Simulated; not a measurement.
What BLYP and CCSD(T) cost for C2H7FSi2

C2H7FSi2 (SMILES FC1([SiH3])C[SiH2]1) has 12 atoms, and is taken here as neutral and with spin multiplicity 1. A run at the CCSD(T)/def2-TZVPP level (275 basis functions) needed 3.1 min, on 4 threads of an Arm Neoverse V2. Every run below took under five minutes.

Neighbour distances include: Si–C 1.85 to 1.88 Å, C–F 1.39 Å, C–C 1.53 Å, Si–H 1.48 to 1.49 Å. Single points, computed with an electronic-structure code. Each run used 4 threads of an Arm Neoverse V2.

Method     Basis                       Energy (hartree)  Correlation energy (hartree)  HOMO–LUMO gap (eV)  Dipole (D)  Wall time  Notes
BLYP-D4    def2-TZVPP (275 functions)  −759.24072        –                             4.79                –           2.4 s
revPBE-D4  def2-TZVPP (275 functions)  −759.13113        –                             4.84                –           2.4 s
B97M-V     def2-TZVPP (275 functions)  −759.10009        –                             5.24                –           12 s
r²SCAN-D4  def2-TZVPP (275 functions)  −759.13996        –                             5.30                1.58        6.0 s      also forces
BHLYP-D4   def2-TZVPP (275 functions)  −759.20346        –                             8.63                –           3.6 s
HSE06-D4   def2-TZVPP (275 functions)  −758.82782        –                             6.01                –           3.8 s
PBE0-D4    def2-TZVPP (275 functions)  −758.85070        –                             6.77                –           3.5 s
PBE-QIDH   def2-TZVPP (275 functions)  −758.64609        –                             –                   –           6.5 s      13 frozen orbitals
MP2        def2-QZVPP (521 functions)  −758.06211        −0.89656                      –                   –           25 s       13 frozen orbitals
RPA@PBE    def2-TZVPP (275 functions)  −758.48640        −1.41523                      –                   –           6.5 s      13 frozen orbitals
CCSD(T)    def2-TZVPP (275 functions)  −758.05844        −0.91886                      –                   –           3.1 min    13 frozen orbitals

With matching settings and hardware, PBE-QIDH/def2-TZVPP took about 2.7 times as long as BLYP-D4/def2-TZVPP, RPA@PBE/def2-TZVPP about 2.7 times and CCSD(T)/def2-TZVPP about 76 times. No ratio to BLYP-D4/def2-TZVPP is drawn for r²SCAN-D4/def2-TZVPP or MP2/def2-QZVPP, since the runs differ in settings.

Each time is the wall time of a single run on a shared host, where other jobs can slow it. The program was a development build of December 2026, and later builds may differ in speed. Unless noted, its times include a search for a lower state from other starts. Results belong to these settings; their convergence is not shown here.
